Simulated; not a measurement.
# WN2H2F2 at 10 levels of theory: results, times and hardware

WN2H2F2 has 7 atoms, and is taken here as neutral and with spin multiplicity 1. A run at the CCSD(T)/def2-TZVPP level (208 basis functions) finished in 2.9 min, on 4 threads of an Arm Neoverse V2, building on an earlier run. Every run below took under five minutes.

Neighbour distances: W–F 1.89 Å, W–N 1.76 Å, N–H 1.02 Å. Single points, run with an electronic-structure code. Settings: no search from other starts; core potential; started from an earlier run. Each one ran with 4 threads of an Arm Neoverse V2.

| Method | Basis | Energy (hartree) | Correlation energy (hartree) | HOMO–LUMO gap (eV) | Dipole (D) | Wall time | Notes |
| --- | --- | --- | --- | --- | --- | --- | --- |
| LDA | def2-TZVP (176 functions) | −375.54977 | – | 4.32 | – | 0.85 s |  |
| PBE-D4 | def2-TZVP (176 functions) | −377.54282 | – | 4.38 | 2.25 | 1.8 s | also forces |
| r²SCAN-D4 | def2-TZVP (176 functions) | −377.69955 | – | 4.77 | – | 3.0 s |  |
| B3LYP-D4 | def2-TZVP (176 functions) | −377.82377 | – | 6.03 | – | 1.8 s |  |
| LC-ωPBE | def2-TZVP (176 functions) | −377.61132 | – | 11.44 | – | 1.9 s |  |
| PBE0-D4 | def2-TZVP (176 functions) | −377.46149 | – | 6.53 | – | 1.9 s |  |
| B2PLYP | def2-TZVP (176 functions) | −377.47467 | – | – | – | 3.7 s | 4 frozen orbitals |
| MP2 | def2-TZVP (176 functions) | −376.94226 | −1.36775 | – | – | 1.7 s | 4 frozen orbitals |
| RPA@PBE | def2-TZVP (176 functions) | −377.42701 | −1.94091 | – | – | 3.8 s | 4 frozen orbitals |
| CCSD(T) | def2-TZVPP (208 functions) | −377.03726 | −1.45128 | – | – | 2.9 min | 4 frozen orbitals |

No ratio to PBE-D4/def2-TZVP is drawn for the higher levels, since the runs differ in settings.

The CCSD(T)/def2-TZVPP run was launched with `dft run in.yaml --threads 4 --pin off --events-out ev --progress --plain --max-ram 3916MiB`.

Times are wall-clock times, each measured once on a host shared with other jobs, which makes it rough. The program was a development build of December 2026, and later builds may differ in speed. Results belong to these settings; their convergence is not shown here.
